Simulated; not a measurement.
# How long does PBE0 take for B7Si?

B7Si has 8 atoms, and is taken here with a charge of +1 and with spin multiplicity 1. A run at the PBE0-D4/def2-TZVP level (254 basis functions) finished in 4.4 s, on 4 threads of an Arm Neoverse V1. Every run below took under ten seconds.

Neighbour distances: B–Si 1.90 to 2.26 Å, B–B 1.56 to 1.83 Å. Single points, computed with an electronic-structure code. Settings: def2-TZVP (254 functions); no search from other starts. Hardware for each run: 4 threads of an Arm Neoverse V1.
- PBE-D4 (started from an earlier run): 2.8 s; energy −462.55634 hartree, HOMO–LUMO gap 0.08 eV
- BHLYP-D4 (started from an earlier run): 6.0 s; energy −462.85144 hartree, HOMO–LUMO gap 3.09 eV
- PBE0-D4: 4.4 s; energy −462.59509 hartree, HOMO–LUMO gap 1.56 eV

No ratio to PBE-D4 is drawn for BHLYP-D4 or PBE0-D4, because of different settings or a start from an earlier run.

The PBE0-D4 run was launched with `dft run in.yaml --threads 4 --pin off --events-out ev --progress --plain --max-ram 4787MiB`.

Each time is the wall time of a single run on a host shared with other jobs, which makes it rough. The program was a development build of December 2026, and later builds may differ in speed. Results belong to these settings; their convergence is not shown here.
